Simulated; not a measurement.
# The cost of calculations on C3H8O4Si

C3H8O4Si (SMILES CO[Si]1(O)OCCO1) has 16 atoms, and is taken here as neutral and with spin multiplicity 1. A run at the CCSD(T)/def2-SVP level (156 basis functions) finished in 67 s, on 4 threads of an Arm Neoverse V1.

Neighbour distances include: Si–O 1.64 to 1.67 Å, C–O 1.41 to 1.42 Å, C–C 1.54 Å, O–H 0.96 Å. Single points, computed with an electronic-structure code. Hardware for each run: 4 threads of an Arm Neoverse V1.
- MP2 (def2-TZVPP, 371 functions; 12 frozen orbitals): 14 s; energy −708.58306 hartree, correlation energy −1.55828 hartree
- CCSD(T) (def2-SVP, 156 functions; 12 frozen orbitals): 67 s; energy −707.71649 hartree, correlation energy −1.32084 hartree

No ratio is drawn from the two times, since the runs differ in settings.

Another geometry was used too. Neighbour distances include: Si–O 1.60 to 1.64 Å, C–O 1.40 Å, C–C 1.54 Å, O–H 0.95 Å. Single point, computed with an electronic-structure code. Settings: def2-SVP (156 functions); no search from other starts. r²SCAN-D4 took 2.2 s on 4 threads of an Arm Neoverse V1. Result: energy −709.01693 hartree.

The CCSD(T)/def2-SVP run was launched with `dft run input.yaml --threads 4 --pin off --max-ram 7830MiB --events-out events.jsonl --progress --plain --runs-dir runs`.

Each time is the wall time of a single run on a shared host, where other jobs can slow it. The times of the program are those of a development build of December 2026. Unless noted, its times include a search for a lower state from other starts. The results hold for the settings shown, and need not be converged.
